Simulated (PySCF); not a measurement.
# How long does PBE0 take for C3H10OSi2?

C3H10OSi2 (SMILES C[SiH]1CC[SiH2]O1) has 16 atoms, and is taken here as neutral and with spin multiplicity 1. A TDDFT calculation at the PBE0/def2-SVPD level (211 basis functions) took 34 s in PySCF, on 1 thread of an Intel Xeon at 2.6 GHz. Every run below took under a minute.

Neighbour distances include: Si–O 1.64 Å, Si–C 1.89 to 1.91 Å, C–C 1.54 Å, Si–H 1.46 to 1.47 Å. TDDFT calculations with polarisability, run with PySCF 2.14.0 (with in-house routines). Settings: density fitting. Each run used 1 thread of an Intel Xeon at 2.6 GHz.
- BHandHLYP (MINI, 48 functions; 1 singlet; continuum solvent, chloroform): 5.2 s; lowest singlet excitation 8.58 eV, HOMO–LUMO gap 12.04 eV
- PBE0 (def2-SVPD, 211 functions; 6 singlets and 2 triplets): 34 s; lowest singlet excitation 7.05 eV, HOMO–LUMO gap 8.33 eV

No ratio is drawn from the two times, since the runs differ in settings.

Each time is the wall time of a single run on a shared host, where other jobs can slow it. Results belong to these settings; their convergence is not shown here.
